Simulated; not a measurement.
# What LDA and CCSD(T) cost for C2H8SeSi

C2H8SeSi (SMILES C[SiH](C)[SeH]) has 12 atoms, and is taken here as neutral and with spin multiplicity 1. A run at the CCSD(T)/def2-TZVPP level (264 basis functions) took 3.6 min, on 4 threads of an Arm Neoverse V2.

Neighbour distances include: Si–Se 2.29 Å, Si–C 1.87 Å, Se–H 1.47 Å, Si–H 1.49 Å. Single points, run with an electronic-structure code. Each one ran with 4 threads of an Arm Neoverse V2.

| Method | Basis | Energy (hartree) | Correlation energy (hartree) | HOMO–LUMO gap (eV) | Dipole (D) | Wall time | Notes |
| --- | --- | --- | --- | --- | --- | --- | --- |
| LDA | def2-TZVPP (264 functions) | −2766.79270 | – | 4.93 | – | 1.2 s |  |
| BLYP-D4 | def2-TZVPP (264 functions) | −2772.15841 | – | 4.87 | – | 2.0 s |  |
| B97M-V | def2-TZVPP (264 functions) | −2771.65771 | – | 5.48 | – | 9.5 s |  |
| r²SCAN-D4 | def2-TZVPP (264 functions) | −2772.07958 | – | 5.58 | 1.69 | 5.5 s | also forces |
| CAM-B3LYP-D4 | def2-TZVPP (264 functions) | −2772.25268 | – | 9.21 | – | 3.7 s |  |
| HSE06-D4 | def2-TZVPP (264 functions) | −2771.65680 | – | 6.20 | – | 3.6 s |  |
| PBE0-D4 | def2-TZVPP (264 functions) | −2771.66649 | – | 6.98 | – | 3.4 s |  |
| B2PLYP | def2-TZVPP (264 functions) | −2771.58316 | – | – | – | 6.0 s | 16 frozen orbitals |
| MP2 | def2-QZVPP (513 functions) | −2770.42258 | −1.09712 | – | – | 27 s | 16 frozen orbitals |
| RPA@PBE | def2-TZVPP (264 functions) | −2770.49133 | −1.27783 | – | – | 6.0 s | 16 frozen orbitals |
| CCSD(T) | def2-TZVPP (264 functions) | −2770.10547 | −0.84029 | – | – | 3.6 min | 16 frozen orbitals |

On like hardware and at like settings, B2PLYP/def2-TZVPP took about 4.8 times as long as LDA/def2-TZVPP, RPA@PBE/def2-TZVPP about 4.8 times and CCSD(T)/def2-TZVPP about 170 times. No ratio to LDA/def2-TZVPP is drawn for r²SCAN-D4/def2-TZVPP or MP2/def2-QZVPP, since the runs differ in settings.

The CCSD(T)/def2-TZVPP run was launched with `dft run in.yaml --threads 4 --pin off --events-out ev --progress --plain --max-ram 10444MiB`.

Times are wall-clock times, each measured once on a host shared with other jobs, which makes it rough. The times of the program are those of a development build of December 2026. Unless noted, its times include a search for a lower state from other starts. The results hold for the settings shown, and need not be converged.
